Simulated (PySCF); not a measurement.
# The cost of calculations on C3H2F2

C3H2F2 (SMILES C#CC(F)F) has 7 atoms, and is taken here as neutral and with spin multiplicity 1. An NMR calculation at the PBE0/pcSseg-1 level (95 basis functions) finished in 4.0 s in PySCF, on 1 thread of an Arm Neoverse V2. Every run below took under ten seconds.

Neighbour distances: C–F 1.36 Å, C–C 1.20 to 1.46 Å, C–H 1.05 to 1.10 Å. NMR calculations with field gradients, computed with PySCF 2.14.0 (with in-house routines). Settings: pcSseg-1 (95 functions); density fitting. Hardware for each run: 1 thread of an Arm Neoverse V2.

| Method | Mean C shielding (ppm) | Mean H shielding (ppm) | HOMO–LUMO gap (eV) | Wall time |
| --- | --- | --- | --- | --- |
| KT2 | 99.2 | 27.11 | 6.48 | 5.3 s |
| PBE0 | 95.2 | 27.34 | 8.87 | 4.0 s |

No cost ratio is given, since the runs differ in settings.

Times are wall-clock times, each measured once on a host shared with other jobs, which makes it rough. Results belong to these settings; their convergence is not shown here.
